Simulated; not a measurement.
# Timings for Hf33O64: PBEsol and HSE06

The system is a supercell of composition Hf33O64 with a charge of +2 per cell. A run at the HSE06 level (97 atoms, 1×1×1 shifted k mesh) needed 54 s, on one NVIDIA GB200 GPU and 8 threads of an Arm Neoverse V2. Every run below took under a minute.

Cell: 97 atoms, edges of 10.192, 10.353 and 10.541 Å, angles of 90°, 99.6° and 90°, 11.31 Å³ per atom. Single point with forces, populations and analysis of states, computed with an electronic-structure code. Settings: plane waves to 420 eV with PAW; a 1×1×1 shifted k mesh; no spin polarisation; symmetry off. HSE06 took 54 s on one NVIDIA GB200 GPU and 8 threads of an Arm Neoverse V2. Result: gap 1.42 eV, largest force 0.473 eV/Å.

Cell: 97 atoms, edges of 10.192, 10.353 and 10.541 Å, angles of 90°, 99.6° and 90°, 11.31 Å³ per atom. Its atoms' positions may differ from those above. Single point with forces and populations, computed with an electronic-structure code. Settings: plane waves to 420 eV with PAW; a 2×2×2 shifted k mesh; no spin polarisation. PBEsol took 8.7 s on one NVIDIA H100 GPU and 5 threads of an AMD EPYC 7R13 (Zen 3). Result: gap 0.69 eV, largest force 0.035 eV/Å.

The HSE06 run was launched with `dft run in.yaml --threads 8 --pin off --max-ram 118750MiB --runs-dir r --events-out ev --progress --plain --backend cuda --devices 0, --max-vram 170GiB`.

Each time is the wall time of a single run on a shared host, where other jobs can slow it. Other jobs may have used the GPU too. The program was a development build of December 2026, and later builds may differ in speed. Gaps lie between the cell's highest filled and lowest empty level on the k mesh. Results belong to these settings; their convergence is not shown here.
